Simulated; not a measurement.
Timings for C15H15Br3CrN3: PBE, RPA@PBE and more

C15H15Br3CrN3 has 37 atoms, and is taken here as neutral and with spin multiplicity 4, which need not be its ground state. A run at the RPA@PBE/def2-SVP level (454 basis functions) finished in 24 s, on one NVIDIA H100 GPU and 2 threads of an AMD EPYC 7R13 (Zen 3), building on an earlier run.

Neighbour distances include: Cr–Br 2.44 to 2.45 Å, Cr–N 2.14 to 2.19 Å, C–N 1.35 Å, C–C 1.40 Å. Single points, run with an electronic-structure code. Settings: unrestricted; no search from other starts. Each one ran with one NVIDIA H100 GPU and 2 threads of an AMD EPYC 7R13 (Zen 3).

Method      Basis                      Energy (hartree)  Correlation energy (hartree)  Dipole (D)  Wall time  Notes
PBE-D4      def2-TZVP (837 functions)  −9510.05422       –                             –           20 s       density fitting; started from an earlier run
r²SCAN-D4   def2-TZVP (837 functions)  −9511.86195       –                             14.20       33 s       density fitting; started from an earlier run; also forces
HF          6-31G (300 functions)      −9499.40841       –                             –           16 s
B3LYP-D4    def2-TZVP (837 functions)  −9512.51791       –                             –           19 s       density fitting; started from an earlier run
BHLYP-D4    def2-TZVP (837 functions)  −9511.85377       –                             –           23 s       density fitting; started from an earlier run
r²SCANh-D4  def2-TZVP (837 functions)  −9511.80261       –                             –           20 s       density fitting; started from an earlier run
MP2         def2-SVP (454 functions)   −9502.58154       −3.34663                      –           23 s       50 frozen orbitals; started from an earlier run
RPA@PBE     def2-SVP (454 functions)   −9504.27697       −5.34030                      –           24 s       50 frozen orbitals; started from an earlier run

No ratio to PBE-D4/def2-TZVP is drawn for the higher levels, because of different settings or a start from an earlier run. ⟨S²⟩ of the unrestricted determinant reaches 5.42, against 3.75 for a pure spin state.

The RPA@PBE/def2-SVP run was launched with:
    dft run in.yaml --threads 2 --pin off --events-out ev --progress --plain --max-ram 32768MiB --backend cuda --devices 0, --max-vram 18GiB

Each time is the wall time of a single run on a host shared with other jobs, which makes it rough. Other jobs may have used the GPU too. The times of the program are those of a development build of December 2026. Results belong to these settings; their convergence is not shown here.
